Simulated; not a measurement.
# What PBE and HSE06 cost for La35CO54

The system is a supercell of composition La35CO54 with a charge of −1 per cell. A run at the HSE06 level (90 atoms, 1×1×1 k mesh) took 3.7 min, on 8 threads of an Intel Xeon 6975P-C (Granite Rapids), building on an earlier run.

Cell: 90 atoms, edges of 11.822, 11.822 and 12.376 Å, angles of 90°, 90° and 120°, 16.64 Å³ per atom. Single points with forces, computed with an electronic-structure code. Settings: a 1×1×1 k mesh; no spin polarisation. Hardware for each run: 8 threads of an Intel Xeon 6975P-C (Granite Rapids).
- PBE (plane waves to 420 eV with PAW (an earlier set); started from an earlier run): 5.2 s; gap 2.16 eV, largest force 0.035 eV/Å
- r²SCAN (plane waves to 500 eV with PAW (an earlier set)): 16 s; gap 2.49 eV, largest force 0.283 eV/Å
- HSE06 (plane waves to 420 eV with PAW (an earlier set); started from an earlier run; also populations and analysis of states): 3.7 min; gap 3.47 eV, largest force 0.616 eV/Å

No ratio to PBE is drawn for r²SCAN or HSE06, since the runs differ in settings. From PBE to HSE06 the gap goes from 2.16 to 3.47 eV.

The HSE06 run was launched with `dft run input.yaml --threads 8 --pin off --max-ram 19783MiB --backend cpu --events-out ev --progress --plain --runs-dir out`.

Times are wall-clock times, each measured once on a shared host, where other jobs can slow it. The program was a development build of December 2026, and later builds may differ in speed. Gaps lie between the cell's highest filled and lowest empty level on the k mesh. The results hold for the settings shown, and need not be converged.
